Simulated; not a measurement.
How long does RPA@PBE take for CoH2S2?

CoH2S2 has 5 atoms, and is taken here as neutral and with spin multiplicity 2. A run at the RPA@PBE/def2-TZVP level (131 basis functions) needed 6.5 s, on 4 threads of an Arm Neoverse V2, building on an earlier run. Every run below took under a minute.

Neighbour distances: Co–S 2.15 Å, S–H 1.35 Å. Single points, run with an electronic-structure code. Settings: unrestricted; no search from other starts. Hardware for each run: 4 threads of an Arm Neoverse V2.

Method     Basis                      Energy (hartree)  Correlation energy (hartree)  Wall time  Notes
PBE-D4     def2-TZVP (131 functions)  −2179.86435       –                             6.5 s      started from an earlier run
r²SCAN-D4  def2-TZVP (131 functions)  −2180.36813       –                             42 s       started from an earlier run
HF         STO-3G (38 functions)      −2153.87209       –                             1.6 s
HSE06-D4   def2-TZVP (131 functions)  −2179.89424       –                             7.0 s      started from an earlier run
LC-ωPBE    def2-TZVP (131 functions)  −2179.99041       –                             6.5 s      started from an earlier run
PBE0-D4    def2-TZVP (131 functions)  −2179.91441       –                             23 s       started from an earlier run
RPA@PBE    def2-TZVP (131 functions)  −2178.91417       −1.43107                      6.5 s      15 frozen orbitals; started from an earlier run

No ratio to PBE-D4/def2-TZVP is drawn for the higher levels, because of a start from an earlier run. ⟨S²⟩ of the unrestricted determinant reaches 2.73, against 0.75 for a pure spin state.

The RPA@PBE/def2-TZVP run was launched with:
    dft run in.yaml --threads 4 --pin off --events-out ev --progress --plain --max-ram 3916MiB

Each time is the wall time of a single run on a shared host, where other jobs can slow it. The program was a development build of December 2026, and later builds may differ in speed. Results belong to these settings; their convergence is not shown here.
